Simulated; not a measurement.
# Timings for C6H10O2: r²SCAN, CCSD(T) and more

C6H10O2 (SMILES COC1(C=O)CCC1) has 18 atoms, and is taken here as neutral and with spin multiplicity 1. A run at the CCSD(T)/def2-SVP level (162 basis functions) finished in 2.5 min, on 2 threads of an Intel Xeon at 2.7 GHz. Every run below took under five minutes.

Neighbour distances: C–O 1.21 to 1.42 Å, C–C 1.53 to 1.56 Å, C–H 1.11 to 1.14 Å. Single points, run with an electronic-structure code. Each run used 2 threads of an Intel Xeon at 2.7 GHz.
- MP2 (def2-TZVPP, 388 functions; 8 frozen orbitals): 46 s; energy −384.31660 hartree, correlation energy −1.47222 hartree
- CCSD(T) (def2-SVP, 162 functions; 8 frozen orbitals): 2.5 min; energy −383.71268 hartree, correlation energy −1.30351 hartree

No ratio is drawn from the two times, since the runs differ in settings.

Another geometry was used too. Neighbour distances: C–O 1.20 to 1.41 Å, C–C 1.51 to 1.55 Å, C–H 1.09 to 1.11 Å. Single point, computed with an electronic-structure code. Settings: def2-SVP (162 functions); no search from other starts. r²SCAN-D4 took 5.7 s on 2 threads of an Intel Xeon at 2.7 GHz. Result: energy −384.54675 hartree, HOMO–LUMO gap 4.03 eV.

The CCSD(T)/def2-SVP run was launched with `dft run input.yaml --threads 2 --pin off --max-ram 5220MiB --events-out events.jsonl --progress --plain --runs-dir runs`.

Times are wall-clock times, each measured once on a host shared with other jobs, which makes it rough. The times of the program are those of a development build of December 2026. Unless noted, its times include a search for a lower state from other starts. The results hold for the settings shown, and need not be converged.
